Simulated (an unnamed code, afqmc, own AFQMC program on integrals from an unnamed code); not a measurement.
# HBr2 at 14 levels of theory: results, times and hardware

HBr2 has 3 atoms, and is taken here as neutral and with spin multiplicity 2. A run at the CCSDT(Q)/cc-pVTZ level (100 basis functions) finished in 35 s in the unnamed code, on one NVIDIA H100 GPU and 2 threads of an AMD EPYC 7R13 (Zen 3).

Neighbour distances: Br–H 1.42 Å. No bond of normal length joins HBr and Br, which come within 2.35 Å. The geometry need not be a minimum. Single points, run with the unnamed code.

| Method | Basis | Energy (hartree) | Correlation energy (hartree) | Wall time | Hardware | Notes |
| --- | --- | --- | --- | --- | --- | --- |
| PBE | cc-pVTZ (100 functions) | −5148.18589 | – | 20 s | 1 thread, AMD EPYC 7R13 (Zen 3) | unrestricted |
| revPBE | cc-pVTZ (100 functions) | −5148.52225 | – | 17 s | 1 thread, AMD EPYC 7R13 (Zen 3) | unrestricted |
| r²SCAN | cc-pVTZ (100 functions) | −5148.92787 | – | 45 s | 1 thread, AMD EPYC 7R13 (Zen 3) | unrestricted |
| HF | cc-pVTZ (100 functions) | −5145.48821 | – | 12 s | 1 thread, AMD EPYC 7R13 (Zen 3) | unrestricted |
| B3LYP | cc-pVTZ (100 functions) | −5149.02330 | – | 16 s | 1 thread, AMD EPYC 7R13 (Zen 3) | unrestricted |
| PBE0 | cc-pVTZ (100 functions) | −5148.36411 | – | 13 s | 1 thread, AMD EPYC 7R13 (Zen 3) | unrestricted |
| ωB97M-V | cc-pVTZ (100 functions) | −5148.66957 | – | 83 s | 1 thread, AMD EPYC 7R13 (Zen 3) | unrestricted |
| B2PLYP | cc-pVTZ (100 functions) | −5148.12570 | – | 14 s | 1 thread, AMD EPYC 7R13 (Zen 3) | 28 frozen orbitals; unrestricted |
| MP2 | cc-pVDZ (59 functions) | −5145.55522 | −0.22150 | 8.0 s | 1 thread, Arm Neoverse V1 | 28 frozen orbitals; unrestricted |
| RPA@PBE | cc-pVTZ (100 functions) | −5146.01182 | −0.57613 | 26 s | 1 thread, AMD EPYC 7R13 (Zen 3) | 28 frozen orbitals; unrestricted |
| SC-NEVPT2(3,3) | cc-pVDZ (59 functions) | −5145.55631 | – | 16 s | 1 thread, Arm Neoverse V1 | frozen core; restricted open-shell |
| CCSD(T) | cc-pVTZ (100 functions) | −5145.84909 | −0.36088 | 64 s | 1 thread, AMD EPYC 7R13 (Zen 3) | 28 frozen orbitals; unrestricted |
| CCSD(T) | def2-QZVPP (208 functions) | −5145.89127 | −0.39746 | 23 s | 1 × NVIDIA H100 + 1 thread, AMD EPYC 7R13 (Zen 3) | 28 frozen orbitals; unrestricted |
| CCSDT(Q) | cc-pVTZ (100 functions) | −5145.85049 | −0.36228 | 35 s | 1 × NVIDIA H100 + 2 threads, AMD EPYC 7R13 (Zen 3) | 28 frozen orbitals; unrestricted |

No ratio to PBE/cc-pVTZ is drawn for the higher levels, because of different hardware or settings or searches for a lower state. CCSDT(Q)/cc-pVTZ lies 1.40 millihartree below CCSD(T)/cc-pVTZ.

The geometry is the same as above. Single point, run with afqmc (an in-house AFQMC program). Settings: cc-pVTZ (100 functions); unrestricted; 15 correlated electrons; integrals made beforehand. AFQMC/CISD (phaseless, with the CISD trial state; statistical error 0.21 millihartree) result: energy −5145.84998 hartree.

The CCSDT(Q)/cc-pVTZ run was launched with `dft run in.yaml --threads 2 --pin off --events-out ev --progress --plain --max-ram 24576MiB --backend cuda --devices 0, --max-vram 18GiB`.

Each time is the wall time of a single run on a host shared with other jobs, which makes it rough. Other jobs may have used the GPU too. The times of the unnamed code are those of a development build of December 2026. Unless noted, its times include a search for a lower state from other starts. The results hold for the settings shown, and need not be converged.
